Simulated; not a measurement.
Timings for V2B3: PBE and r²SCAN

The system is a crystal of composition V2B3. A relaxation of cell and atoms at the r²SCAN level (10 atoms, 12×12×12 k mesh) needed 2.3 min, on 4 threads of an Arm Neoverse V2.

Starting cell: 10 atoms, space group Cmcm, edges of 9.303, 9.303 and 2.973 Å, angles of 90°, 90° and 161.3°, 8.26 Å³ per atom. Relaxations of cell and atoms, computed with an electronic-structure code. Settings: a 12×12×12 k mesh; no spin polarisation.

Method  Basis        Relaxed volume (Å³/atom)  Gap (eV)  Wall time  Hardware
PBE     PAW, 420 eV  8.32                      none      75 s       1 thread, AMD EPYC 9B45 (Zen 5)
r²SCAN  PAW, 500 eV  8.23                      none      2.3 min    4 threads, Arm Neoverse V2

No ratio is drawn from the two times, since the runs differ in hardware and settings.

The r²SCAN run was launched with:
    dft run input.yaml --threads 4 --pin off --max-ram 8192MiB --backend cpu --events-out ev --progress --plain --runs-dir out

Times are wall-clock times, each measured once on a shared host, where other jobs can slow it. The times of the program are those of a development build of December 2026. Results belong to these settings; their convergence is not shown here.
